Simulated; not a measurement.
How long does CCSD(T) take for GeSi2H5OF?

GeSi2H5OF (SMILES [OH][GeH]1[SiH2][SiH]1F) has 10 atoms, and is taken here as neutral and with spin multiplicity 1. A run at the CCSD(T)/def2-TZVPP level (264 basis functions) took 68 s, on 4 threads of an Intel Xeon 6975P-C (Granite Rapids). Every run below took under five minutes.

Neighbour distances include: Ge–Si 2.38 to 2.44 Å, Ge–O 1.78 Å, Si–Si 2.29 Å, Si–F 1.60 Å. Single points, computed with an electronic-structure code. Each one ran with 4 threads of an Intel Xeon 6975P-C (Granite Rapids).

Method      Basis                       Energy (hartree)  Correlation energy (hartree)  HOMO–LUMO gap (eV)  Dipole (D)  Wall time  Notes
LDA         def2-TZVPP (264 functions)  −2827.54367       –                             3.24                –           0.95 s
revPBE-D4   def2-TZVPP (264 functions)  −2833.89231       –                             3.36                –           1.4 s
B97M-V      def2-TZVPP (264 functions)  −2833.61797       –                             3.73                –           4.6 s
r²SCAN-D4   def2-TZVPP (264 functions)  −2834.07413       –                             3.71                1.09        2.7 s      also forces
HSE06-D4    def2-TZVPP (264 functions)  −2833.51533       –                             4.38                –           2.6 s
PBE0-D4     def2-TZVPP (264 functions)  −2833.53571       –                             5.14                –           2.4 s
r²SCANh-D4  def2-TZVPP (264 functions)  −2834.05149       –                             4.37                –           3.5 s
B2PLYP      def2-TZVPP (264 functions)  −2833.49314       –                             –                   –           4.2 s      21 frozen orbitals
MP2         def2-QZVPP (493 functions)  −2831.95845       −1.30984                      –                   –           17 s       21 frozen orbitals
RPA@PBE     def2-TZVPP (264 functions)  −2832.07577       −1.58688                      –                   –           3.7 s      21 frozen orbitals
CCSD(T)     def2-TZVPP (264 functions)  −2831.63679       −1.05610                      –                   –           68 s       21 frozen orbitals

At the same numerical settings on the same kind of machine, B2PLYP/def2-TZVPP took about 3.1 times as long as revPBE-D4/def2-TZVPP, RPA@PBE/def2-TZVPP about 2.7 times and CCSD(T)/def2-TZVPP about 50 times. No ratio to revPBE-D4/def2-TZVPP is drawn for r²SCAN-D4/def2-TZVPP or MP2/def2-QZVPP, since the runs differ in settings.

The CCSD(T)/def2-TZVPP run was launched with:
    dft run in.yaml --threads 4 --pin off --events-out ev --progress --plain --max-ram 10444MiB

Each time is the wall time of a single run on a host shared with other jobs, which makes it rough. The times of the program are those of a development build of December 2026. Unless noted, its times include a search for a lower state from other starts. Results belong to these settings; their convergence is not shown here.
